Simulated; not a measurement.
# LaAlN2: results and run times by method

The system is a crystal of composition LaAlN2. A run at the HSE06 level (4 atoms, 6×6×4 k mesh) took 1.8 min, on 2 threads of an Arm Neoverse V1. Every run below took under five minutes.

Cell: 4 atoms, space group P4/mmm, edges of 3.491, 3.491 and 4.831 Å, angles of 90°, 14.72 Å³ per atom. Single points with forces and stress, computed with an electronic-structure code. Settings: no spin polarisation.
- PBE (plane waves to 420 eV with PAW; 8×8×6 mesh; also bands on a path and fields on a grid): 3.4 s on 2 threads of an Arm Neoverse V1; no gap, pressure 1.6 GPa
- r²SCAN (plane waves to 500 eV with PAW; 6×6×4 mesh; also fields on a grid): 3.6 s on 4 threads of an Arm Neoverse N1; no gap, pressure 0.0 GPa
- HSE06 (plane waves to 420 eV with PAW; 6×6×4 mesh; also bands on a path): 1.8 min on 2 threads of an Arm Neoverse V1; no gap, pressure −1.9 GPa

No ratio to PBE is drawn for r²SCAN or HSE06, since the runs differ in hardware or settings.

Starting cell: 4 atoms, space group P4/mmm, edges of 3.513, 3.513 and 4.829 Å, angles of 90°, 14.90 Å³ per atom. Relaxation of cell and atoms, computed with an electronic-structure code. Settings: plane waves to 500 eV with PAW; a 6×6×6 k mesh; no spin polarisation. r²SCAN took 18 s on 2 threads of an Arm Neoverse V1. Result: relaxed volume 14.72 Å³/atom, no gap.

The HSE06 run was launched with `dft run input.yaml --threads 2 --pin off --max-ram 2211MiB --backend cpu --events-out ev --progress --plain --runs-dir out`.

Each time is the wall time of a single run on a shared host, where other jobs can slow it. The program was a development build of December 2026, and later builds may differ in speed. The results hold for the settings shown, and need not be converged.
